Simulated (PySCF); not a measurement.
The cost of calculations on C7H11Eu

C7H11Eu has 19 atoms, and is taken here as neutral and with spin multiplicity 1. A run at the CAM-B3LYP level (186 basis functions) needed 17 s in PySCF, on 4 threads of an Arm Neoverse V2, building on an earlier run.

Neighbour distances: Eu–C 2.42 to 2.74 Å, C–C 1.41 to 1.42 Å, C–H 1.09 to 1.11 Å. Single points with forces, computed with PySCF 2.14.0. Settings: Eu lcecp-1-SVP with ECP52, C def2-SVP, H def2-SVP (186 functions); density fitting; 6 f electrons in the core, outside the multiplicity; started from an earlier run. Each one ran with 4 threads of an Arm Neoverse V2.

Method     Energy (hartree)  HOMO–LUMO gap (eV)  Dipole (D)  Wall time
BLYP       −308.27844        2.31                3.23        13 s
M06-L      −308.44515        3.23                3.67        20 s
HF         −306.13866        8.92                4.07        5.9 s
CAM-B3LYP  −308.26408        6.33                3.59        17 s

No ratio to BLYP is drawn for M06-L or CAM-B3LYP, because of a start from an earlier run.

The CAM-B3LYP run was launched with:
    OMP_NUM_THREADS=4 python run.py

Times are wall-clock times, each measured once on a shared host, where other jobs can slow it. Results belong to these settings; their convergence is not shown here.
